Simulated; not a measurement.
# What HF and r²SCAN cost for C2H2BNa

C2H2BNa (SMILES C#C[BH][Na]) has 6 atoms, and is taken here as neutral and with spin multiplicity 1. A run at the r²SCAN-D4/def2-SVP level (67 basis functions) took 1.8 s, on 1 thread of an Arm Neoverse V2. Every run below took under ten seconds.

Neighbour distances include: Na–B 2.32 Å, C–C 1.22 Å, B–C 1.49 Å, C–H 1.05 Å. Single points, computed with an electronic-structure code. Each run used 1 thread of an Arm Neoverse V2.

| Method | Basis | Energy (hartree) | Wall time | Notes |
| --- | --- | --- | --- | --- |
| r²SCAN-D4 | def2-SVP (67 functions) | −264.19440 | 1.8 s | no search from other starts |
| HF | STO-3G (26 functions) | −260.02076 | 0.10 s |  |

No cost ratio is given, since the runs differ in settings.

The r²SCAN-D4/def2-SVP run was launched with `dft run input.yaml --threads 1 --pin off --max-ram 2610MiB --events-out events.jsonl --progress --plain --runs-dir runs`.

Each time is the wall time of a single run on a shared host, where other jobs can slow it. The program was a development build of December 2026, and later builds may differ in speed. Unless noted, its times include a search for a lower state from other starts. Results belong to these settings; their convergence is not shown here.
